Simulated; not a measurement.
# How long does PBE0 take for Be9O9?

Be9O9 has 18 atoms, and is taken here with a charge of +1 and with spin multiplicity 2. A run at the PBE0-D4/def2-TZVP level (450 basis functions) took 2.1 min, on 4 threads of an Arm Neoverse V1. Every run below took under five minutes.

Neighbour distances: Be–O 1.43 Å. Single points, computed with an electronic-structure code. Settings: def2-TZVP (450 functions); unrestricted; no search from other starts. Each one ran with 4 threads of an Arm Neoverse V1.

| Method | Energy (hartree) | Wall time | Notes |
| --- | --- | --- | --- |
| LDA | −804.29253 | 29 s | started from an earlier run |
| PBE-D4 | −809.92541 | 49 s | started from an earlier run |
| PBE0-D4 | −809.91642 | 2.1 min |  |

No ratio to PBE-D4 is drawn for PBE0-D4, since the runs differ in settings.

The PBE0-D4 run was launched with `dft run in.yaml --threads 4 --pin off --events-out ev --progress --plain --max-ram 6963MiB`.

Times are wall-clock times, each measured once on a shared host, where other jobs can slow it. The times of the program are those of a development build of December 2026. Results belong to these settings; their convergence is not shown here.
